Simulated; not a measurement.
# What r²SCAN and PBE0 cost for AlSi2ClF

AlSi2ClF (SMILES [F][Al]1[Si+]=[Si]1Cl) has 5 atoms, and is taken here with a charge of +1 and with spin multiplicity 3, which need not be its ground state. A run at the PBE0/def2-TZVPD level (215 basis functions) took 36 s, on 1 thread of an AMD EPYC 7R43 (Zen 3). Every run below took under a minute.

Neighbour distances: Si–Cl 2.00 Å, Si–Si 2.14 Å, Al–Si 2.34 to 2.58 Å, Al–F 1.63 Å. Single point, computed with an electronic-structure code. Settings: def2-TZVPD (215 functions); unrestricted. PBE0 took 36 s on 1 thread of an AMD EPYC 7R43 (Zen 3). Result: energy −1380.68814 hartree.

Another geometry was used too. Neighbour distances: Si–Cl 1.98 Å, Si–Si 2.26 Å, Al–Si 2.42 to 2.57 Å, Al–F 1.65 Å. Single point, computed with an electronic-structure code. Settings: def2-SVP (86 functions); unrestricted; no search from other starts. r²SCAN-D4 took 6.6 s on 1 thread of an AMD EPYC 7R43 (Zen 3). Result: energy −1380.57465 hartree.

The PBE0/def2-TZVPD run was launched with `dft run input.yaml --threads 1 --pin off --max-ram 2610MiB --events-out events.jsonl --progress --plain --runs-dir runs`.

Times are wall-clock times, each measured once on a shared host, where other jobs can slow it. The program was a development build of December 2026, and later builds may differ in speed. Unless noted, its times include a search for a lower state from other starts. The results hold for the settings shown, and need not be converged.
